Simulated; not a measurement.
# How long does CCSDT(Q) take for GaAlGeH?

GaAlGeH has 4 atoms, and is taken here with a charge of +1 and with spin multiplicity 3, which need not be its ground state. A run at the CCSDT(Q)/cc-pVDZ level (77 basis functions) needed 3.1 min, on 1 thread of an Intel Xeon at 2.6 GHz. Every run below took under five minutes.

Neighbour distances: Ga–Ge 2.50 Å, Al–Ge 2.57 Å, Ga–Al 2.64 Å, Ga–H 1.58 Å. Single points, run with an electronic-structure code. Each one ran with 1 thread of an Intel Xeon at 2.6 GHz.

| Method | Basis | Energy (hartree) | Correlation energy (hartree) | Wall time | Notes |
| --- | --- | --- | --- | --- | --- |
| PBE | cc-pVDZ (77 functions) | −4243.78875 | – | 14 s | unrestricted |
| revPBE | cc-pVDZ (77 functions) | −4244.18306 | – | 14 s | unrestricted |
| r²SCAN | cc-pVDZ (77 functions) | −4244.46887 | – | 29 s | unrestricted; also forces |
| HF | cc-pVDZ (77 functions) | −4240.78317 | – | 15 s | unrestricted |
| B3LYP | cc-pVDZ (77 functions) | −4244.63973 | – | 8.0 s | unrestricted |
| PBE0 | cc-pVDZ (77 functions) | −4243.89825 | – | 11 s | unrestricted; also forces |
| r²SCANh | cc-pVDZ (77 functions) | −4244.44906 | – | 23 s | unrestricted |
| B2PLYP | cc-pVDZ (77 functions) | −4243.57105 | – | 10 s | 33 frozen orbitals; unrestricted |
| RPA@PBE | cc-pVDZ (77 functions) | −4241.06265 | −0.32370 | 21 s | 33 frozen orbitals; unrestricted |
| MRCISD+Q(6,7) | STO-3G (46 functions) | −4192.26998 | – | 80 s | frozen core; restricted open-shell |
| CCSD(T) | cc-pVDZ (77 functions) | −4240.98283 | −0.20776 | 76 s | 33 frozen orbitals; restricted open-shell; also forces |
| CCSDT(Q) | cc-pVDZ (77 functions) | −4240.98570 | −0.20253 | 3.1 min | 33 frozen orbitals; unrestricted |

No ratio to PBE/cc-pVDZ is drawn for the higher levels, because of different settings or searches for a lower state. ⟨S²⟩ of the unrestricted determinant reaches 2.21, against 2.00 for a pure spin state. The T1 diagnostic reaches 0.060, so coupled cluster is less dependable here than usual.

The CCSDT(Q)/cc-pVDZ run was launched with `dft run in.yaml --threads 1 --pin off --events-out ev --progress --plain --max-ram 2393MiB`.

Each time is the wall time of a single run on a shared host, where other jobs can slow it. The times of the program are those of a development build of December 2026. Unless noted, its times include a search for a lower state from other starts. Results belong to these settings; their convergence is not shown here.
